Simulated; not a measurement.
What PBE and CCSD(T) cost for BSiH5O

BSiH5O has 8 atoms, and is taken here as neutral and with spin multiplicity 1. A run at the CCSD(T)/def2-TZVPP level (174 basis functions) needed 15 s, on 2 threads of an Intel Xeon 6975P-C (Granite Rapids).

Neighbour distances include: B–Si 1.93 Å, B–O 1.59 Å, Si–H 1.57 Å, O–H 0.97 to 0.99 Å. Single points, computed with an electronic-structure code. Settings: def2-TZVPP (174 functions). Each run used 2 threads of an Intel Xeon 6975P-C (Granite Rapids).

Method     Energy (hartree)  Correlation energy (hartree)  HOMO–LUMO gap (eV)  Wall time  Notes
PBE-D4     −392.26962        –                             –                   1.4 s
r²SCAN-D4  −392.45497        –                             –                   2.4 s
B3LYP-D4   −392.57774        –                             –                   1.8 s
PBE0-D4    −392.30237        –                             4.89                2.0 s
ωB97M-V    −392.47092        –                             –                   4.2 s
CCSD(T)    −391.89176        −0.55211                      –                   15 s       7 frozen orbitals

At the same numerical settings on the same kind of machine, r²SCAN-D4 took about 1.7 times as long as PBE-D4, ωB97M-V about 3.0 times and CCSD(T) about 11 times.

The CCSD(T) run was launched with:
    dft run in.yaml --threads 2 --pin off --events-out ev --progress --plain --max-ram 4352MiB

Each time is the wall time of a single run on a shared host, where other jobs can slow it. The times of the program are those of a development build of December 2026. Unless noted, its times include a search for a lower state from other starts. The results hold for the settings shown, and need not be converged.
